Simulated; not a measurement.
# Timings for SnNO2F: r²SCAN and PBE0

SnNO2F (SMILES [F][Sn]1=[O+][N-][O]1) has 5 atoms, and is taken here as neutral and with spin multiplicity 3, which need not be its ground state. A run at the PBE0/def2-TZVPD level (213 basis functions) needed 15 s, on 1 thread of an Intel Xeon 6975P-C (Granite Rapids). Every run below took under a minute.

Neighbour distances: Sn–F 1.96 Å, Sn–O 2.33 Å, N–O 1.25 Å. Single point, run with an electronic-structure code. Settings: def2-TZVPD (213 functions); unrestricted; core potential. PBE0 took 15 s on 1 thread of an Intel Xeon 6975P-C (Granite Rapids). Result: energy −519.07233 hartree.

Another geometry was used too. Neighbour distances: Sn–F 2.05 Å, Sn–O 2.41 to 2.42 Å, N–O 1.25 Å. Single point, run with an electronic-structure code. Settings: def2-SVP (82 functions); unrestricted; no search from other starts; core potential. r²SCAN-D4 took 4.8 s on 1 thread of an Intel Xeon 6975P-C (Granite Rapids). Result: energy −518.92974 hartree.

The PBE0/def2-TZVPD run was launched with `dft run input.yaml --threads 1 --pin off --max-ram 2610MiB --events-out events.jsonl --progress --plain --runs-dir runs`.

Each time is the wall time of a single run on a shared host, where other jobs can slow it. The program was a development build of December 2026, and later builds may differ in speed. Unless noted, its times include a search for a lower state from other starts. The results hold for the settings shown, and need not be converged.
